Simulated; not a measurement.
# What PBE and CCSD(T) cost for CH2LiN

CH2LiN has 5 atoms, and is taken here as neutral and with spin multiplicity 1. A run at the CCSD(T)/def2-TZVPP level (109 basis functions) needed 4.2 s, on 2 threads of an Arm Neoverse V1.

Neighbour distances include: C–N 1.24 Å, Li–N 1.80 Å, Li–C 1.99 Å, C–H 1.10 to 1.20 Å. Single points, computed with an electronic-structure code. Settings: def2-TZVPP (109 functions). Each run used 2 threads of an Arm Neoverse V1.
- PBE-D4: 0.85 s; energy −101.44638 hartree
- r²SCAN-D4: 1.9 s; energy −101.52255 hartree
- B3LYP-D4: 1.0 s; energy −101.59923 hartree
- PBE0-D4: 0.95 s; energy −101.45008 hartree, HOMO–LUMO gap 4.15 eV
- ωB97M-V: 3.9 s; energy −101.53737 hartree
- CCSD(T) (2 frozen orbitals): 4.2 s; energy −101.37247 hartree, correlation energy −0.44490 hartree

On like hardware and at like settings, ωB97M-V took about 2.0 times as long as r²SCAN-D4, and CCSD(T) about 2.2 times. No ratio to r²SCAN-D4 is drawn for PBE0-D4, because of a very short run.

The CCSD(T) run was launched with `dft run in.yaml --threads 2 --pin off --events-out ev --progress --plain --max-ram 4352MiB`.

Times are wall-clock times, each measured once on a shared host, where other jobs can slow it. The times of the program are those of a development build of December 2026. Unless noted, its times include a search for a lower state from other starts. Results belong to these settings; their convergence is not shown here.
